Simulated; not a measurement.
# What r²SCAN and PBE0 cost for AlSi2NH

AlSi2NH has 5 atoms, and is taken here with a charge of −1 and with spin multiplicity 3, which need not be its ground state. A run at the PBE0/def2-TZVPD level (175 basis functions) took 41 s, on 1 thread of an Intel Xeon at 2.7 GHz. Every run below took under a minute.

Neighbour distances include: Si–Si 2.25 Å, Al–Si 2.58 Å, Si–N 1.87 to 2.18 Å, Al–N 1.91 Å. Single point, run with an electronic-structure code. Settings: def2-TZVPD (175 functions); unrestricted. PBE0 took 41 s on 1 thread of an Intel Xeon at 2.7 GHz. Result: energy −876.36709 hartree.

Another geometry was used too. Neighbour distances include: Si–Si 2.25 Å, Al–Si 2.53 Å, Si–N 1.87 to 2.15 Å, Al–N 1.91 Å. Single point, computed with an electronic-structure code. Settings: def2-SVPD (100 functions); unrestricted; no search from other starts. r²SCAN-D4 took 7.8 s on 1 thread of an Intel Xeon at 2.7 GHz. Result: energy −876.33907 hartree.

The highest filled level lies above zero in at least one run, where the extra charge is then held only by the finite basis.

The PBE0/def2-TZVPD run was launched with `dft run input.yaml --threads 1 --pin off --max-ram 2610MiB --events-out events.jsonl --progress --plain --runs-dir runs`.

Each time is the wall time of a single run on a host shared with other jobs, which makes it rough. The times of the program are those of a development build of December 2026. Unless noted, its times include a search for a lower state from other starts. Results belong to these settings; their convergence is not shown here.
